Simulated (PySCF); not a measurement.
# C4H5BO2: results and run times by method

C4H5BO2 (SMILES C#CC=CB(O)O) has 12 atoms, and is taken here as neutral and with spin multiplicity 1. An NMR calculation at the B97-2/pcSseg-1 level (144 basis functions) needed 9.7 s in PySCF, on 1 thread of an Arm Neoverse V2. Every run below took under a minute.

Neighbour distances include: B–O 1.36 Å, C–C 1.22 to 1.43 Å, B–C 1.57 Å, O–H 0.96 to 0.97 Å. NMR calculations, computed with PySCF 2.14.0 (with in-house routines). Settings: pcSseg-1 (144 functions); density fitting. Hardware for each run: 1 thread of an Arm Neoverse V2.

| Method | Mean C shielding (ppm) | Mean H shielding (ppm) | HOMO–LUMO gap (eV) | Wall time |
| --- | --- | --- | --- | --- |
| OPBE | 74.2 | 25.82 | 3.95 | 17 s |
| PBE | 64.6 | 25.86 | 3.89 | 16 s |
| B97-2 | 70.5 | 26.07 | 5.54 | 9.7 s |
| WP04 | 60.1 | 26.40 | 4.85 | 9.7 s |
| mPW1PW91 | 67.3 | 25.95 | 5.83 | 11 s |

At the same numerical settings on the same kind of machine, mPW1PW91 took about 0.65 times as long as PBE. A ratio under one can come from fewer iterations or a quieter host.

Each time is the wall time of a single run on a host shared with other jobs, which makes it rough. Results belong to these settings; their convergence is not shown here.
